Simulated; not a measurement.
# EuTe at 2 levels of theory: results, times and hardware

The system is a crystal of composition EuTe. A relaxation of cell and atoms at the r²SCAN level (2 atoms, 14×14×14 k mesh) needed 3.4 min, on 1 thread of an Arm Neoverse V1.

Starting cell: 2 atoms, space group Fm-3m, edges of 4.645 Å, angles of 60°, 35.44 Å³ per atom. Relaxations of cell and atoms, run with an electronic-structure code. Further output: populations. Settings: a 14×14×14 k mesh; spin-polarised. Each one ran with 1 thread of an Arm Neoverse V1.

| Method | Basis | Relaxed volume (Å³/atom) | Gap (eV) | Net moment (μB) | Wall time |
| --- | --- | --- | --- | --- | --- |
| PBE | PAW, 420 eV | 34.93 | none | 7.00 | 95 s |
| r²SCAN | PAW, 500 eV | 35.29 | none | 7.00 | 3.4 min |

No cost ratio is given, since the runs differ in settings.

The r²SCAN run was launched with `dft run input.yaml --threads 1 --pin off --max-ram 2560MiB --backend cpu --events-out ev --progress --plain --runs-dir out`.

Each time is the wall time of a single run on a shared host, where other jobs can slow it. The program was a development build of December 2026, and later builds may differ in speed. With spin, its times can include a search for a lower state. Some runs may not have reached the lowest state. Results belong to these settings; their convergence is not shown here.
